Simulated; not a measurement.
# Si3C3N8: results and run times by method

The system is a crystal of composition Si3C3N8. A run at the HSE06 level (14 atoms, 3×3×6 k mesh) needed 36 s, on one NVIDIA H100 GPU and 2 threads of an AMD EPYC 7R13 (Zen 3).

Cell: 14 atoms, space group P-6, edges of 7.042, 7.042 and 2.668 Å, angles of 90°, 90° and 120°, 8.19 Å³ per atom. Single points with forces, stress and bands on a path, computed with an electronic-structure code. Settings: no spin polarisation. Each one ran with one NVIDIA H100 GPU and 2 threads of an AMD EPYC 7R13 (Zen 3).

| Method | Basis | k mesh | Gap (eV) | Pressure (GPa) | Largest force (eV/Å) | Wall time | Notes |
| --- | --- | --- | --- | --- | --- | --- | --- |
| PBE | PAW, 420 eV | 6×6×10 | 2.31 | 5.7 | 0.321 | 3.4 s | also fields on a grid |
| r²SCAN | PAW, 500 eV | 6×6×10 | 2.69 | 0.0 | 0.003 | 5.6 s | also fields on a grid |
| HSE06 | PAW, 420 eV | 3×3×6 | 3.79 | −3.1 | 0.375 | 36 s | also fields on a grid |
| PBE0 | PAW, 420 eV | 3×3×6 | 4.56 | −3.2 | 0.376 | 57 s |  |

No ratio to PBE is drawn for r²SCAN, HSE06 or PBE0, since the runs differ in settings.

Starting cell: 14 atoms, space group P-6, edges of 7.084, 7.084 and 2.683 Å, angles of 90°, 90° and 120°, 8.33 Å³ per atom. Relaxation of cell and atoms, computed with an electronic-structure code. Settings: plane waves to 500 eV with PAW; a 6×6×8 k mesh; no spin polarisation. r²SCAN took 66 s on one NVIDIA H100 GPU and 2 threads of an AMD EPYC 7R13 (Zen 3). Result: relaxed volume 8.19 Å³/atom, gap 2.67 eV.

Times are wall-clock times, each measured once on a shared host, where other jobs can slow it. Other jobs may have used the GPU too. The times of the program are those of a development build of December 2026. Gaps are read on the k mesh, which can miss the band edges. Results belong to these settings; their convergence is not shown here.
